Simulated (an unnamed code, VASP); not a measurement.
# What r²SCAN cost for PtAg2N2

The system is a crystal of composition PtAg2N2. A relaxation of cell and atoms at the r²SCAN+rVV10 level (10 atoms, 6×6×6 k mesh) took 82 s in the unnamed code, on 4 threads of an Arm Neoverse V2.

Starting cell: 10 atoms, space group Cmmm, edges of 6.208 Å, angles of 138.2°, 75.6° and 120.2°, 13.45 Å³ per atom. Relaxation of cell and atoms, computed with the unnamed code. Settings: plane waves to 500 eV with PAW; a 6×6×6 k mesh; no spin polarisation. r²SCAN+rVV10 took 82 s on 4 threads of an Arm Neoverse V2. Result: relaxed volume 13.63 Å³/atom, no gap.

The cell is the same as at the start above. Single point with forces, stress and fields on a grid, computed with VASP 6.6.1. Settings: plane waves to 600 eV with PAW (Ag, N, Pt); a 6×6×6 k mesh; no spin polarisation; PBEsol. Result: no gap, pressure −0.1 GPa, largest force 0.024 eV/Å.

The r²SCAN+rVV10 run was launched with `dft run input.yaml --threads 4 --pin off --max-ram 4608MiB --backend cpu --events-out ev --progress --plain --runs-dir out`.

Times are wall-clock times, each measured once on a host shared with other jobs, which makes it rough. The unnamed code was a development build of December 2026, and later builds may differ in speed. The results hold for the settings shown, and need not be converged.
